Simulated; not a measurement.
# The cost of calculations on CH5GaSeSi

CH5GaSeSi has 9 atoms, and is taken here with a charge of +1 and with spin multiplicity 2. A run at the CAM-B3LYP-D3(BJ)-ATM/cc-pVTZ level (220 basis functions) needed 17 s, on 4 threads of an AMD EPYC 7R13 (Zen 3). Every run below took under a minute.

Neighbour distances include: Ga–Se 2.28 Å, C–Se 2.07 Å, Ga–C 1.94 Å, Si–C 1.85 Å. Single point with forces, computed with an electronic-structure code. Settings: cc-pVTZ (220 functions); unrestricted. CAM-B3LYP-D3(BJ)-ATM took 17 s on 4 threads of an AMD EPYC 7R13 (Zen 3). Result: energy −4657.01755 hartree.

Another geometry was used too. Neighbour distances include: Ga–Se 2.25 Å, C–Se 2.04 Å, Ga–C 1.88 Å, Si–C 1.91 Å. The geometry need not be a minimum. Single point with forces, run with an electronic-structure code. Settings: cc-pVTZ-DK (220 functions); unrestricted. BHLYP-D4 took 19 s on 4 threads of an AMD EPYC 7R13 (Zen 3). Result: energy −4704.61644 hartree.

The CAM-B3LYP-D3(BJ)-ATM/cc-pVTZ run was launched with `dft run in.yaml --threads 4 --pin off --events-out ev --progress --plain --max-ram 10444MiB`.

Each time is the wall time of a single run on a shared host, where other jobs can slow it. The program was a development build of December 2026, and later builds may differ in speed. Unless noted, its times include a search for a lower state from other starts. Results belong to these settings; their convergence is not shown here.
